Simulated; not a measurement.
# How long does CCSD(T) take for C2H6BKO?

C2H6BKO has 11 atoms, and is taken here as neutral and with spin multiplicity 1. A run at the CCSD(T)/def2-SVP level (110 basis functions) took 35 s, on 2 threads of an AMD EPYC (Zen 3). Every run below took under a minute.

Neighbour distances include: K–O 2.55 Å, K–C 2.78 Å, K–B 2.89 Å, B–O 1.46 Å. Single points, computed with an electronic-structure code. Each run used 2 threads of an AMD EPYC (Zen 3).
- MP2 (def2-TZVPP, 241 functions; 9 frozen orbitals): 16 s; energy −778.93307 hartree, correlation energy −0.87503 hartree
- CCSD(T) (def2-SVP, 110 functions; 9 frozen orbitals): 35 s; energy −778.45940 hartree, correlation energy −0.68328 hartree

No ratio is drawn from the two times, since the runs differ in settings.

Another geometry was used too. Neighbour distances include: K–O 2.47 Å, K–C 2.68 Å, K–B 2.69 Å, B–O 1.44 Å. Single point, run with an electronic-structure code. Settings: def2-SVP (110 functions); no search from other starts. r²SCAN-D4 took 6.6 s on 2 threads of an AMD EPYC (Zen 3). Result: energy −779.53043 hartree.

The CCSD(T)/def2-SVP run was launched with `dft run input.yaml --threads 2 --pin off --max-ram 4350MiB --events-out events.jsonl --progress --plain --runs-dir runs`.

Times are wall-clock times, each measured once on a host shared with other jobs, which makes it rough. The program was a development build of December 2026, and later builds may differ in speed. Unless noted, its times include a search for a lower state from other starts. Results belong to these settings; their convergence is not shown here.
